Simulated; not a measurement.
# The cost of calculations on B2H2Cl4

B2H2Cl4 has 8 atoms, and is taken here with a charge of −1 and with spin multiplicity 2. A run at the PBE0/def2-SVPD level (164 basis functions) needed 8.4 s, on 2 threads of an Arm Neoverse V1.

Neighbour distances: B–Cl 1.77 to 1.97 Å, B–H 1.20 Å. Single point, run with an electronic-structure code. Settings: def2-SVPD (164 functions); unrestricted; no search from other starts. PBE0 took 8.4 s on 2 threads of an Arm Neoverse V1. Result: energy −1890.55611 hartree.

Another geometry was used too. Neighbour distances: B–Cl 1.50 to 2.04 Å, B–H 1.24 to 1.33 Å. The geometry need not be a minimum. Single point with forces, computed with an electronic-structure code. Settings: def2-SVP (110 functions); unrestricted; density fitting. HSE06-D3(BJ)-ATM took 4.1 s on 4 threads of an Arm Neoverse V2. Result: energy −1890.40572 hartree.

The PBE0/def2-SVPD run was launched with `dft run input.yaml --threads 2 --pin off --max-ram 5220MiB --events-out events.jsonl --progress --plain --runs-dir runs`.

Each time is the wall time of a single run on a shared host, where other jobs can slow it. The times of the program are those of a development build of December 2026. Unless noted, its times include a search for a lower state from other starts. The results hold for the settings shown, and need not be converged.
